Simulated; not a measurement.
# How long does r²SCAN take for C5H8O3?

C5H8O3 (SMILES O=C1CCOCOC1) has 16 atoms, and is taken here as neutral and with spin multiplicity 1. A run at the r²SCAN-D4/def2-SVP level (152 basis functions) took 2.6 s, on 4 threads of an Arm Neoverse V1.

Neighbour distances: C–O 1.20 to 1.42 Å, C–C 1.51 to 1.53 Å, C–H 1.09 to 1.10 Å. Single points, run with an electronic-structure code. Hardware for each run: 4 threads of an Arm Neoverse V1.

| Method | Basis | Energy (hartree) | Wall time | Notes |
| --- | --- | --- | --- | --- |
| r²SCAN-D4 | def2-SVP (152 functions) | −420.44758 | 2.6 s | no search from other starts |
| HF | STO-3G (48 functions) | −413.20799 | 0.24 s |  |

No ratio is drawn from the two times, since the runs differ in settings.

The r²SCAN-D4/def2-SVP run was launched with `dft run input.yaml --threads 4 --pin off --max-ram 7830MiB --events-out events.jsonl --progress --plain --runs-dir runs`.

Times are wall-clock times, each measured once on a shared host, where other jobs can slow it. The times of the program are those of a development build of December 2026. Unless noted, its times include a search for a lower state from other starts. The results hold for the settings shown, and need not be converged.
